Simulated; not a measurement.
# The cost of calculations on C2H4MgSi

C2H4MgSi has 8 atoms, and is taken here as neutral and with spin multiplicity 1. A run at the CCSD(T)/def2-TZVPP level (192 basis functions) finished in 1.9 min, on 2 threads of an Intel Xeon at 2.5 GHz.

Neighbour distances include: Mg–Si 2.51 Å, Si–C 1.84 to 2.10 Å, Mg–C 2.25 Å, C–C 1.33 Å. Single points, run with an electronic-structure code. Settings: def2-TZVPP (192 functions). Each run used 2 threads of an Intel Xeon at 2.5 GHz.

| Method | Energy (hartree) | Correlation energy (hartree) | HOMO–LUMO gap (eV) | Wall time | Notes |
| --- | --- | --- | --- | --- | --- |
| PBE-D4 | −567.75464 | – | – | 5.5 s |  |
| r²SCAN-D4 | −568.02687 | – | – | 8.6 s |  |
| B3LYP-D4 | −568.18326 | – | – | 7.5 s |  |
| PBE0-D4 | −567.80629 | – | 4.89 | 7.5 s |  |
| ωB97M-V | −568.05690 | – | – | 19 s |  |
| CCSD(T) | −567.24453 | −0.70583 | – | 1.9 min | 8 frozen orbitals |

On like hardware and at like settings, r²SCAN-D4 took about 1.5 times as long as PBE-D4, ωB97M-V about 3.4 times and CCSD(T) about 20 times.

The CCSD(T) run was launched with `dft run in.yaml --threads 2 --pin off --events-out ev --progress --plain --max-ram 4352MiB`.

Times are wall-clock times, each measured once on a shared host, where other jobs can slow it. The program was a development build of December 2026, and later builds may differ in speed. Unless noted, its times include a search for a lower state from other starts. Results belong to these settings; their convergence is not shown here.
